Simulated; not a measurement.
# MgPd2Ga at 2 levels of theory: results, times and hardware

The system is a crystal of composition MgPd2Ga. A relaxation of cell and atoms at the r²SCAN level (4 atoms, 12×12×12 k mesh) needed 97 s, on 1 thread of an Arm Neoverse V2.

Starting cell: 4 atoms, space group Fm-3m, edges of 4.428 Å, angles of 60°, 15.35 Å³ per atom. Relaxations of cell and atoms, computed with an electronic-structure code. Settings: a 12×12×12 k mesh; no spin polarisation.

| Method | Basis | Relaxed volume (Å³/atom) | Gap (eV) | Wall time | Hardware |
| --- | --- | --- | --- | --- | --- |
| PBE | PAW, 420 eV | 15.37 | none | 27 s | 1 thread, Arm Neoverse V1 |
| r²SCAN | PAW, 500 eV | 14.89 | none | 97 s | 1 thread, Arm Neoverse V2 |

No cost ratio is given, since the runs differ in hardware and settings.

The r²SCAN run was launched with `dft run input.yaml --threads 1 --pin off --max-ram 2560MiB --backend cpu --events-out ev --progress --plain --runs-dir out`.

Each time is the wall time of a single run on a host shared with other jobs, which makes it rough. The program was a development build of December 2026, and later builds may differ in speed. The results hold for the settings shown, and need not be converged.
